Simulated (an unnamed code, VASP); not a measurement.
# What r²SCAN cost for Ba2AuO2F2

The system is a crystal of composition Ba2AuO2F2. A run at the r²SCAN level (7 atoms, 8×8×8 k mesh) needed 70 s in the unnamed code, on 1 thread of an Intel Xeon Platinum 8559C (Emerald Rapids), building on an earlier run.

Starting cell: 7 atoms, space group I4/mmm, edges of 4.232, 4.232 and 7.778 Å, angles of 74.2°, 74.2° and 90°, 18.37 Å³ per atom. Relaxation of cell and atoms, computed with VASP 6.6.1. Settings: plane waves to 600 eV with PAW (Au, Ba_sv, F, O); a 6×6×6 k mesh; no spin polarisation; PBE, with 1 MPI rank on an Intel Xeon. Result: relaxed volume 18.86 Å³/atom, no gap.

Another cell: 7 atoms, space group I4/mmm, edges of 4.233, 4.233 and 7.780 Å, angles of 74.2°, 74.2° and 90°, 18.38 Å³ per atom. Single point with forces, stress, bands on a path, DOS, Bader charges, populations and fields on a grid, computed with the unnamed code. Settings: plane waves to 500 eV with PAW; an 8×8×8 k mesh; no spin polarisation; started from an earlier run. r²SCAN took 70 s on 1 thread of an Intel Xeon Platinum 8559C (Emerald Rapids). Result: no gap, pressure 0.0 GPa, largest force 0.074 eV/Å.

The r²SCAN run was launched with `dft run input.yaml --threads 1 --pin off --max-ram 2560MiB --backend cpu --events-out ev --progress --plain --runs-dir out`.

Each time is the wall time of a single run on a shared host, where other jobs can slow it. The times of the unnamed code are those of a development build of December 2026. Results belong to these settings; their convergence is not shown here.
